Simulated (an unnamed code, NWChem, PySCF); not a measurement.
# The cost of calculations on C2H6AlFO2

C2H6AlFO2 (SMILES C[O][Al]([F])[O]C) has 12 atoms, and is taken here as neutral and with spin multiplicity 1. A run at the CCSD(T)/def2-TZVPP level (281 basis functions) took 86 s in the unnamed code, on 4 threads of an AMD EPYC 9R45 (Zen 5).

Neighbour distances: Al–F 1.64 Å, Al–O 1.67 Å, C–O 1.40 Å, C–H 1.09 to 1.10 Å. Single points, run with the unnamed code. Each one ran with 4 threads of an AMD EPYC 9R45 (Zen 5).

| Method | Basis | Energy (hartree) | Correlation energy (hartree) | HOMO–LUMO gap (eV) | Dipole (D) | Wall time | Notes |
| --- | --- | --- | --- | --- | --- | --- | --- |
| LDA | def2-TZVPP (281 functions) | −569.34307 | – | 5.10 | – | 0.60 s |  |
| revPBE-D4 | def2-TZVPP (281 functions) | −572.70883 | – | 5.32 | – | 0.90 s |  |
| B97M-V | def2-TZVPP (281 functions) | −572.71573 | – | 5.80 | – | 3.1 s |  |
| r²SCAN-D4 | def2-TZVPP (281 functions) | −572.67003 | – | 6.03 | 3.15 | 1.7 s | also forces |
| HSE06-D4 | def2-TZVPP (281 functions) | −572.37024 | – | 6.94 | – | 1.4 s |  |
| LC-ωPBE | def2-TZVPP (281 functions) | −572.58489 | – | 12.75 | – | 1.1 s |  |
| PBE0-D4 | def2-TZVPP (281 functions) | −572.39233 | – | 7.72 | – | 1.2 s |  |
| PBE-QIDH | def2-TZVPP (281 functions) | −572.26142 | – | – | – | 2.2 s | 10 frozen orbitals |
| MP2 | def2-QZVPP (535 functions) | −571.89448 | −1.23345 | – | – | 9.0 s | 10 frozen orbitals |
| RPA@PBE | def2-TZVPP (281 functions) | −572.36338 | −1.79640 | – | – | 2.4 s | 10 frozen orbitals |
| CCSD(T) | def2-TZVPP (281 functions) | −571.84816 | −1.21132 | – | – | 86 s | 10 frozen orbitals |

On like hardware and at like settings, PBE-QIDH/def2-TZVPP took about 0.71 times as long as B97M-V/def2-TZVPP, RPA@PBE/def2-TZVPP about 0.76 times and CCSD(T)/def2-TZVPP about 27 times. A ratio under one can come from fewer iterations or a quieter host. No ratio to B97M-V/def2-TZVPP is drawn for MP2/def2-QZVPP, since the runs differ in settings.

Another geometry was used too. Neighbour distances: Al–F 1.66 Å, Al–O 1.68 Å, C–O 1.39 Å, C–H 1.10 to 1.11 Å. NMR calculations, run with PySCF 2.14.0 (with in-house routines). Settings: pcSseg-1 (139 functions); density fitting. Each one ran with 1 thread of an Arm Neoverse V2.

| Method | Mean C shielding (ppm) | Mean H shielding (ppm) | HOMO–LUMO gap (eV) |
| --- | --- | --- | --- |
| PBE | 124.0 | 27.21 | 5.16 |
| PBE0 | 130.4 | 27.44 | 7.65 |

Neighbour distances: Al–F 1.64 Å, Al–O 1.67 Å, C–O 1.40 Å, C–H 1.09 to 1.10 Å. Single points with forces, computed with NWChem 7.3.0. Each run used 1 thread of an Intel Xeon Platinum 8259CL (Cascade Lake).

| Method | Basis | Energy (hartree) | HOMO–LUMO gap (eV) | Dipole (D) |
| --- | --- | --- | --- | --- |
| BP86 | STO-3G (40 functions) | −565.20597 | 5.91 | 1.13 |
| HF | def2-SVP (118 functions) | −570.14378 | 14.81 | 3.86 |
| PBE0 | def2-SVP (118 functions) | −571.89673 | 7.80 | 3.44 |

No ratio to BP86/STO-3G is drawn for PBE0/def2-SVP, since the runs differ in settings.

The CCSD(T)/def2-TZVPP run was launched with `dft run in.yaml --threads 4 --pin off --events-out ev --progress --plain --max-ram 10444MiB`.

Each time is the wall time of a single run on a host shared with other jobs, which makes it rough. The times of the unnamed code are those of a development build of December 2026. Unless noted, its times include a search for a lower state from other starts. Results belong to these settings; their convergence is not shown here.
